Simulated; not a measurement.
# Timings for CH7BSeSi: HF and r²SCAN

CH7BSeSi (SMILES BC[Se][SiH3]) has 11 atoms, and is taken here as neutral and with spin multiplicity 1. A run at the r²SCAN-D4/def2-SVP level (113 basis functions) needed 2.5 s, on 2 threads of an Arm Neoverse V1. Every run below took under ten seconds.

Neighbour distances include: Si–Se 2.28 Å, C–Se 2.01 Å, B–C 1.56 Å, Si–H 1.46 Å. Single points, run with an electronic-structure code. Each one ran with 2 threads of an Arm Neoverse V1.

| Method | Basis | Energy (hartree) | Wall time | Notes |
| --- | --- | --- | --- | --- |
| r²SCAN-D4 | def2-SVP (113 functions) | −2757.68195 | 2.5 s | no search from other starts |
| HF | STO-3G (44 functions) | −2725.02995 | 0.24 s |  |

No ratio is drawn from the two times, since the runs differ in settings.

The r²SCAN-D4/def2-SVP run was launched with `dft run input.yaml --threads 2 --pin off --max-ram 4350MiB --events-out events.jsonl --progress --plain --runs-dir runs`.

Each time is the wall time of a single run on a host shared with other jobs, which makes it rough. The times of the program are those of a development build of December 2026. Unless noted, its times include a search for a lower state from other starts. Results belong to these settings; their convergence is not shown here.
